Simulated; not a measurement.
# What LDA and r²SCAN cost for BaTl3

The system is a crystal of composition BaTl3. A run at the r²SCAN level (4 atoms, 8×8×8 k mesh) took 13 s, on 2 threads of an Arm Neoverse V2. Every run below took under a minute.

Cell: 4 atoms, space group Pm-3m, edges of 5.143 Å, angles of 90°, 34.02 Å³ per atom. Single points with forces, stress and populations, run with an electronic-structure code. Settings: an 8×8×8 k mesh; no spin polarisation. Each run used 2 threads of an Arm Neoverse V2.

| Method | Basis | Gap (eV) | Pressure (GPa) | Wall time | Notes |
| --- | --- | --- | --- | --- | --- |
| LDA | PAW, 420 eV | none | −3.6 | 3.8 s |  |
| PBEsol | PAW, 420 eV | none | −2.3 | 4.1 s |  |
| r²SCAN | PAW, 500 eV | none | −0.9 | 13 s | also fields on a grid |

No ratio to LDA is drawn for r²SCAN, since the runs differ in settings.

The r²SCAN run was launched with `dft run input.yaml --threads 2 --pin off --max-ram 2662MiB --backend cpu --events-out ev --progress --plain --runs-dir out`.

Each time is the wall time of a single run on a host shared with other jobs, which makes it rough. The program was a development build of December 2026, and later builds may differ in speed. Results belong to these settings; their convergence is not shown here.
